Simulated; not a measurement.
The cost of calculations on C8H11N

C8H11N has 20 atoms, and is taken here with a charge of +1 and with spin multiplicity 2. A run at the B3LYP-D4/def2-TZVPP level (433 basis functions) finished in 9.0 s, on 8 threads of an Intel Xeon Platinum 8488C (Sapphire Rapids). Every run below took under a minute.

Neighbour distances: C–N 1.35 to 1.46 Å, C–C 1.37 to 1.42 Å, C–H 1.08 to 1.09 Å. Single points, computed with an electronic-structure code. Settings: def2-TZVPP (433 functions); unrestricted. Each run used 8 threads of an Intel Xeon Platinum 8488C (Sapphire Rapids).

Method     Energy (hartree)  Wall time
LDA        −362.74958        3.5 s
PBE-D4     −365.62654        6.0 s
r²SCAN-D4  −365.88130        7.7 s
B3LYP-D4   −366.12968        9.0 s
PBE0-D4    −365.66412        8.9 s
ωB97M-V    −365.92218        20 s

No ratio to PBE-D4 is drawn for the higher levels, because of searches for a lower state.

The B3LYP-D4 run was launched with:
    dft run input.yaml --threads 8 --pin off --max-ram 22528MiB --backend cpu --events-out ev --progress --plain --runs-dir out

Times are wall-clock times, each measured once on a shared host, where other jobs can slow it. The program was a development build of December 2026, and later builds may differ in speed. Unless noted, its times include a search for a lower state from other starts. Results belong to these settings; their convergence is not shown here.
